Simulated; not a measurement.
# The cost of calculations on SiHClF

SiHClF has 4 atoms, and is taken here as neutral and with spin multiplicity 2. A run at the CCSD(T)/def2-TZVPP level (129 basis functions) took 49 s, on 2 threads of an Arm Neoverse V2.

Neighbour distances: Si–F 1.62 Å, Si–H 1.53 Å. No bond of normal length joins SiHF and Cl, which come within 2.72 Å. Single points, run with an electronic-structure code. Settings: def2-TZVPP (129 functions); unrestricted. Hardware for each run: 2 threads of an Arm Neoverse V2.
- PBE-D4: 5.0 s; energy −849.70976 hartree
- r²SCAN-D4: 14 s; energy −850.03515 hartree
- B3LYP-D4: 7.5 s; energy −850.18379 hartree
- PBE0-D4: 8.5 s; energy −849.76564 hartree
- ωB97M-V: 20 s; energy −850.07243 hartree
- CCSD(T) (11 frozen orbitals): 49 s; energy −849.05727 hartree, correlation energy −0.56989 hartree

No ratio to PBE-D4 is drawn for the higher levels, because of different settings or searches for a lower state. ⟨S²⟩ of the unrestricted determinant reaches 1.05, against 0.75 for a pure spin state. The T1 diagnostic reaches 0.053, so coupled cluster is less dependable here than usual.

The CCSD(T) run was launched with `dft run in.yaml --threads 2 --pin off --events-out ev --progress --plain --max-ram 4352MiB`.

Times are wall-clock times, each measured once on a shared host, where other jobs can slow it. The times of the program are those of a development build of December 2026. Unless noted, its times include a search for a lower state from other starts. Results belong to these settings; their convergence is not shown here.
